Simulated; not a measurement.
What PBE and CCSD(T) cost for NaS

NaS has 2 atoms, and is taken here with a charge of +1 and with spin multiplicity 5, which need not be its ground state. A run at the CCSD(T)/def2-QZVPP level (128 basis functions) took 3.7 s, on 4 threads of an Arm Neoverse V1. Every run below took under a minute.

Neighbour distances: Na–S 2.86 Å. Single points, computed with an electronic-structure code.

Method               Basis                       Energy (hartree)  Correlation energy (hartree)  Wall time  Hardware                    Notes
PBE                  cc-pVDZ (36 functions)      −559.68753        –                             1.1 s      1 thread, Arm Neoverse V1   unrestricted
r²SCAN               cc-pVDZ (36 functions)      −559.91653        –                             3.3 s      1 thread, Arm Neoverse V1   unrestricted
HF                   cc-pVDZ (36 functions)      −558.98064        –                             0.27 s     1 thread, Arm Neoverse V1   unrestricted
HSE06                cc-pVDZ (36 functions)      −559.72698        –                             2.2 s      1 thread, Arm Neoverse V1   unrestricted
PBE0                 cc-pVDZ (36 functions)      −559.73900        –                             1.9 s      1 thread, Arm Neoverse V1   unrestricted
ωB97M-V              cc-pVDZ (36 functions)      −559.93765        –                             10 s       1 thread, Arm Neoverse V1   unrestricted
B2PLYP               cc-pVDZ (36 functions)      −559.73248        –                             2.2 s      1 thread, Arm Neoverse V1   10 frozen orbitals; unrestricted
RPA@PBE              cc-pVDZ (36 functions)      −559.12695        −0.15185                      1.4 s      1 thread, Arm Neoverse V1   10 frozen orbitals; unrestricted
FIC-NEVPT4(SD)(6,7)  cc-pVDZ (36 functions)      −559.07229        –                             3.2 s      1 thread, Arm Neoverse V1   frozen core; restricted open-shell
CCSD(T)              cc-pVDZ (36 functions)      −559.07273        −0.09209                      0.79 s     1 thread, Arm Neoverse V1   10 frozen orbitals; unrestricted
CCSD(T)              def2-QZVPP (128 functions)  −559.12733        −0.12555                      3.7 s      4 threads, Arm Neoverse V1  10 frozen orbitals; unrestricted
CCSDT                6-31++G** (46 functions)    −559.04072        −0.09078                      20 s       1 thread, Arm Neoverse V1   10 frozen orbitals; restricted open-shell; also forces
CCSDT(Q)             cc-pVDZ (36 functions)      −559.07309        −0.09245                      3.0 s      1 thread, Arm Neoverse V1   10 frozen orbitals; unrestricted
full CI              cc-pVDZ (36 functions)      −559.07305        –                             25 s       1 thread, Arm Neoverse V1   10 frozen orbitals; restricted open-shell

No ratio to PBE/cc-pVDZ is drawn for the higher levels, because of different hardware or settings or searches for a lower state. CCSDT(Q)/cc-pVDZ lies 0.36 millihartree below CCSD(T)/cc-pVDZ.

The CCSD(T)/def2-QZVPP run was launched with:
    dft run in.yaml --threads 4 --pin off --events-out ev --progress --plain --max-ram 9574MiB

Each time is the wall time of a single run on a shared host, where other jobs can slow it. The program was a development build of December 2026, and later builds may differ in speed. Unless noted, its times include a search for a lower state from other starts. The results hold for the settings shown, and need not be converged.
